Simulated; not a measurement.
# What PBE and CCSD(T) cost for C2H8OSi2

C2H8OSi2 (SMILES O[SiH]1CC1[SiH3]) has 13 atoms, and is taken here as neutral and with spin multiplicity 1. A run at the CCSD(T)/def2-TZVPP level (289 basis functions) finished in 4.9 min, on 4 threads of an Arm Neoverse V1.

Neighbour distances include: Si–O 1.64 Å, Si–C 1.82 to 1.85 Å, C–C 1.58 Å, Si–H 1.47 to 1.49 Å. Single points, run with an electronic-structure code. Each one ran with 4 threads of an Arm Neoverse V1.

| Method | Basis | Energy (hartree) | Correlation energy (hartree) | HOMO–LUMO gap (eV) | Dipole (D) | Wall time | Notes |
| --- | --- | --- | --- | --- | --- | --- | --- |
| PBE-D4 | def2-TZVPP (289 functions) | −734.83836 | – | 5.05 | 1.92 | 3.9 s | also forces |
| r²SCAN-D4 | def2-TZVPP (289 functions) | −735.19023 | – | 5.80 | 1.95 | 7.5 s | also forces |
| PBE0-D4 | def2-TZVPP (289 functions) | −734.91100 | – | 7.13 | – | 4.8 s |  |
| ωB97M-V | def2-TZVPP (289 functions) | −735.21355 | – | 10.85 | 1.88 | 18 s | also forces |
| ωB97X-V | def2-TZVPP (289 functions) | −735.18925 | – | 11.40 | – | 12 s |  |
| B2PLYP | def2-TZVPP (289 functions) | −734.95834 | – | – | – | 8.5 s | 13 frozen orbitals |
| MP2 | def2-QZVPP (551 functions) | −734.12844 | −0.88711 | – | – | 54 s | 13 frozen orbitals |
| CCSD(T) | def2-TZVPP (289 functions) | −734.12848 | −0.91282 | – | – | 4.9 min | 13 frozen orbitals |

With matching settings and hardware, r²SCAN-D4/def2-TZVPP took about 1.9 times as long as PBE-D4/def2-TZVPP, and ωB97M-V/def2-TZVPP about 4.5 times. No ratio to PBE-D4/def2-TZVPP is drawn for the other higher levels, since the runs differ in settings.

The CCSD(T)/def2-TZVPP run was launched with `dft run in.yaml --threads 4 --pin off --events-out ev --progress --plain --max-ram 10444MiB`.

Times are wall-clock times, each measured once on a host shared with other jobs, which makes it rough. The times of the program are those of a development build of December 2026. Unless noted, its times include a search for a lower state from other starts. Results belong to these settings; their convergence is not shown here.
